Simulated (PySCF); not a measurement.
How long does CAM-B3LYP take for C3H9Hg?

C3H9Hg has 13 atoms, and is taken here with a charge of −1 and with spin multiplicity 1. A run at the CAM-B3LYP level (119 basis functions) needed 8.5 s in PySCF, on 2 threads of an AMD EPYC 7R43 (Zen 3), building on an earlier run.

Neighbour distances: Hg–C 2.27 Å, C–H 1.10 to 1.11 Å. Single points with forces, run with PySCF 2.14.0. Settings: Hg def2-SVP with ECP60, C def2-SVP, H def2-SVP (119 functions); density fitting; started from an earlier run. Hardware for each run: 2 threads of an AMD EPYC 7R43 (Zen 3).

Method     Energy (hartree)  HOMO–LUMO gap (eV)  Wall time
PBE        −272.91962        4.04                7.8 s
CAM-B3LYP  −272.94489        7.88                8.5 s

No ratio is drawn from the two times, because of a start from an earlier run. The highest filled level lies above zero in at least one run, where the extra charge is then held only by the finite basis.

The CAM-B3LYP run was launched with:
    OMP_NUM_THREADS=2 python run.py

Times are wall-clock times, each measured once on a shared host, where other jobs can slow it. The results hold for the settings shown, and need not be converged.
